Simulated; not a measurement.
# How long does B3LYP take for C2H4FNOSi?

C2H4FNOSi (SMILES FC1([SiH3])N=CO1) has 10 atoms, and is taken here as neutral and with spin multiplicity 1. A geometry optimisation at the B3LYP-D4/def2-mTZVP level (134 basis functions) took 32 s, on 2 threads of an Arm Neoverse V2. Every run below took under a minute.

Neighbour distances at the start include: Si–C 1.92 Å, C–F 1.33 Å, C–O 1.30 to 1.44 Å, C–N 1.31 to 1.50 Å. Geometry optimisations, computed with an electronic-structure code.

| Method | Basis | Energy (hartree) | Dipole (D) | Wall time | Hardware |
| --- | --- | --- | --- | --- | --- |
| PBE-D4 | def2-SVP (108 functions) | −597.06620 | 1.67 | 5.5 s | 4 threads, AMD EPYC 9R45 (Zen 5) |
| B3LYP-D4 | def2-mTZVP (134 functions) | −598.00382 | 2.05 | 32 s | 2 threads, Arm Neoverse V2 |

No ratio is drawn from the two times, since the runs differ in hardware and settings.

The B3LYP-D4/def2-mTZVP run was launched with `dft run input.yaml --threads 2 --pin off --max-ram 3072MiB --backend cpu --events-out ev --progress --plain --runs-dir out`.

Each time is the wall time of a single run on a shared host, where other jobs can slow it. The times of the program are those of a development build of December 2026. Unless noted, its times include a search for a lower state from other starts. The results hold for the settings shown, and need not be converged.
